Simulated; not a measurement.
# What r²SCAN and CCSD(T) cost for C5H8O

C5H8O (SMILES CC1(C=O)CC1) has 14 atoms, and is taken here as neutral and with spin multiplicity 1. A run at the CCSD(T)/def2-SVP level (124 basis functions) needed 37 s, on 2 threads of an Intel Xeon at 2.5 GHz (Skylake/Cascade Lake).

Neighbour distances: C–O 1.22 Å, C–C 1.49 to 1.53 Å, C–H 1.10 to 1.14 Å. Single points, run with an electronic-structure code. Each one ran with 2 threads of an Intel Xeon at 2.5 GHz (Skylake/Cascade Lake).

| Method | Basis | Energy (hartree) | Correlation energy (hartree) | HOMO–LUMO gap (eV) | Dipole (D) | Wall time | Notes |
| --- | --- | --- | --- | --- | --- | --- | --- |
| PBE0 | def2-SVPD (187 functions) | −270.04206 | – | 6.71 | 3.32 | 14 s | also forces |
| MP2 | def2-TZVPP (298 functions) | −269.99197 | −1.06782 | – | – | 26 s | 6 frozen orbitals |
| CCSD(T) | def2-SVP (124 functions) | −269.58020 | −0.95608 | – | – | 37 s | 6 frozen orbitals |

No ratio to PBE0/def2-SVPD is drawn for MP2/def2-TZVPP or CCSD(T)/def2-SVP, since the runs differ in settings.

Another geometry was used too. Neighbour distances: C–O 1.20 Å, C–C 1.47 to 1.52 Å, C–H 1.08 to 1.11 Å. Single point, computed with an electronic-structure code. Settings: def2-SVP (124 functions); no search from other starts. r²SCAN-D4 took 5.1 s on 2 threads of an Intel Xeon at 2.5 GHz (Skylake/Cascade Lake). Result: energy −270.18035 hartree, HOMO–LUMO gap 4.65 eV.

The CCSD(T)/def2-SVP run was launched with `dft run input.yaml --threads 2 --pin off --max-ram 5220MiB --events-out events.jsonl --progress --plain --runs-dir runs`.

Each time is the wall time of a single run on a shared host, where other jobs can slow it. The times of the program are those of a development build of December 2026. Unless noted, its times include a search for a lower state from other starts. Results belong to these settings; their convergence is not shown here.
